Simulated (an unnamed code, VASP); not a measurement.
# How long does r²SCAN take for TiCo2Ge?

The system is a crystal of composition TiCo2Ge. A relaxation of cell and atoms at the r²SCAN level (4 atoms, 14×14×14 k mesh) needed 3.8 min in the unnamed code, on 1 thread of an Intel Xeon Platinum 8488C (Sapphire Rapids).

Starting cell: 4 atoms, space group Fm-3m, edges of 4.132 Å, angles of 60°, 12.47 Å³ per atom. Relaxation of cell and atoms, run with the unnamed code. Further output: populations. Settings: plane waves to 500 eV with PAW; a 14×14×14 k mesh; spin-polarised. r²SCAN took 3.8 min on 1 thread of an Intel Xeon Platinum 8488C (Sapphire Rapids). Result: relaxed volume 12.22 Å³/atom, no gap, net moment 2.00 μB.

The cell is the same as at the start above. Single point with populations, computed with VASP 6.6.1. Settings: plane waves to 600 eV with PAW (Co, Ge_d, Ti_sv); a 6×6×6 k mesh; spin-polarised; PBE, with 1 MPI rank on an Intel Xeon Platinum 8559C (Emerald Rapids). Result: no gap, pressure −0.1 GPa, net moment 2.00 μB.

The r²SCAN run was launched with `dft run input.yaml --threads 1 --pin off --max-ram 2560MiB --backend cpu --events-out ev --progress --plain --runs-dir out`.

Times are wall-clock times, each measured once on a host shared with other jobs, which makes it rough. The times of the unnamed code are those of a development build of December 2026. With spin, its times can include a search for a lower state. Some runs may not have reached the lowest state. The results hold for the settings shown, and need not be converged.
